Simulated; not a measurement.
# GaSiH3OF2 at 2 levels of theory: results, times and hardware

GaSiH3OF2 (SMILES F[SiH](F)[O][GaH2]) has 8 atoms, and is taken here as neutral and with spin multiplicity 3, which need not be its ground state. A run at the PBE0/def2-TZVPD level (244 basis functions) needed 26 s, on 2 threads of an Arm Neoverse V1. Every run below took under a minute.

Neighbour distances include: Ga–O 1.80 Å, Si–F 1.61 Å, Si–O 1.62 Å, Ga–H 1.56 Å. Single point, computed with an electronic-structure code. Settings: def2-TZVPD (244 functions); unrestricted. PBE0 took 26 s on 2 threads of an Arm Neoverse V1. Result: energy −2490.56486 hartree.

Another geometry was used too. Neighbour distances include: Ga–O 1.75 Å, Si–F 1.59 Å, Si–O 1.61 Å, Ga–H 1.55 Å. Single point, computed with an electronic-structure code. Settings: def2-SVP (107 functions); unrestricted; no search from other starts. r²SCAN-D4 took 4.2 s on 2 threads of an Arm Neoverse V1. Result: energy −2490.35970 hartree.

The PBE0/def2-TZVPD run was launched with `dft run input.yaml --threads 2 --pin off --max-ram 5220MiB --events-out events.jsonl --progress --plain --runs-dir runs`.

Times are wall-clock times, each measured once on a shared host, where other jobs can slow it. The program was a development build of December 2026, and later builds may differ in speed. Unless noted, its times include a search for a lower state from other starts. Results belong to these settings; their convergence is not shown here.
